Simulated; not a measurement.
# How long does PBE0 take for Cd6O6?

Cd6O6 has 12 atoms, and is taken here as neutral and with spin multiplicity 3, which need not be its ground state. A run at the PBE0-D4/def2-SVP level (270 basis functions) finished in 2.0 min, on 4 threads of an Arm Neoverse V1. Every run below took under five minutes.

Neighbour distances: Cd–Cd 3.02 to 3.37 Å, Cd–O 2.10 to 2.29 Å. Single points, computed with an electronic-structure code. Settings: def2-SVP (270 functions); unrestricted; no search from other starts; core potential. Hardware for each run: 4 threads of an Arm Neoverse V1.

| Method | Energy (hartree) | Wall time | Notes |
| --- | --- | --- | --- |
| PBE-D4 | −1456.94480 | 76 s | started from an earlier run |
| r²SCAN-D4 | −1457.49287 | 3.3 min | started from an earlier run |
| PBE0-D4 | −1456.80202 | 2.0 min |  |

No ratio to PBE-D4 is drawn for r²SCAN-D4 or PBE0-D4, because of different settings or a start from an earlier run.

The PBE0-D4 run was launched with `dft run in.yaml --threads 4 --pin off --events-out ev --progress --plain --max-ram 6963MiB`.

Each time is the wall time of a single run on a host shared with other jobs, which makes it rough. The times of the program are those of a development build of December 2026. The results hold for the settings shown, and need not be converged.
